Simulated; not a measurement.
# How long does HSE06 take for Ga33As31?

The system is a supercell of composition Ga33As31 with a charge of +3 per cell. A run at the HSE06 level (64 atoms, 1×1×1 shifted k mesh) needed 2.8 min, on one NVIDIA GB300 GPU and 8 threads of an Arm Neoverse V2.

Cell: 64 atoms, edges of 11.320 Å, angles of 90°, 22.67 Å³ per atom. Single point with forces, populations and analysis of states, run with an electronic-structure code. Settings: plane waves to 420 eV with PAW; a 1×1×1 shifted k mesh; spin-polarised; symmetry off. HSE06 took 2.8 min on one NVIDIA GB300 GPU and 8 threads of an Arm Neoverse V2. Result: largest force 0.401 eV/Å.

At one k point in this cell, the results of HSE06 may be off.

Starting cell: 64 atoms, edges of 11.320 Å, angles of 90°, 22.67 Å³ per atom. Its atoms' positions may differ from those above. Relaxation of the atoms, computed with an electronic-structure code. Further output: populations. Settings: plane waves to 420 eV with PAW; a 1×1×1 shifted k mesh; spin-polarised; symmetry off. PBEsol took 13 s on one NVIDIA GB300 GPU and 8 threads of an Arm Neoverse V2. Result: gap 0.02 eV, net moment 0.84 μB.

The HSE06 run was launched with `dft run in.yaml --threads 8 --pin off --max-ram 118750MiB --runs-dir r --events-out ev --progress --plain --backend cuda --devices 0,`.

Times are wall-clock times, each measured once on a host shared with other jobs, which makes it rough. Other jobs may have used the GPU too. The program was a development build of December 2026, and later builds may differ in speed. With spin, its times can include a search for a lower state. Gaps lie between the cell's highest filled and lowest empty level on the k mesh. Results belong to these settings; their convergence is not shown here.
